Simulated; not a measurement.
# Timings for CHAlClSi: HF and r²SCAN

CHAlClSi (SMILES [C]#[Si][AlH][Cl]) has 5 atoms, and is taken here as neutral and with spin multiplicity 2. A run at the r²SCAN-D4/def2-SVP level (73 basis functions) took 14 s, on 1 thread of an Arm Neoverse N1. Every run below took under a minute.

Neighbour distances: Al–Cl 2.04 Å, Al–Si 2.41 Å, Si–C 1.73 Å, Al–H 1.57 Å. Single points, run with an electronic-structure code. Settings: unrestricted. Hardware for each run: 1 thread of an Arm Neoverse N1.
- r²SCAN-D4 (def2-SVP, 73 functions; no search from other starts): 14 s; energy −1030.22547 hartree
- HF (STO-3G, 33 functions): 2.7 s; energy −1017.05086 hartree

No ratio is drawn from the two times, since the runs differ in settings. ⟨S²⟩ of the unrestricted determinant reaches 2.29, against 0.75 for a pure spin state.

The r²SCAN-D4/def2-SVP run was launched with `dft run input.yaml --threads 1 --pin off --max-ram 2610MiB --events-out events.jsonl --progress --plain --runs-dir runs`.

Each time is the wall time of a single run on a host shared with other jobs, which makes it rough. The program was a development build of December 2026, and later builds may differ in speed. Unless noted, its times include a search for a lower state from other starts. The results hold for the settings shown, and need not be converged.
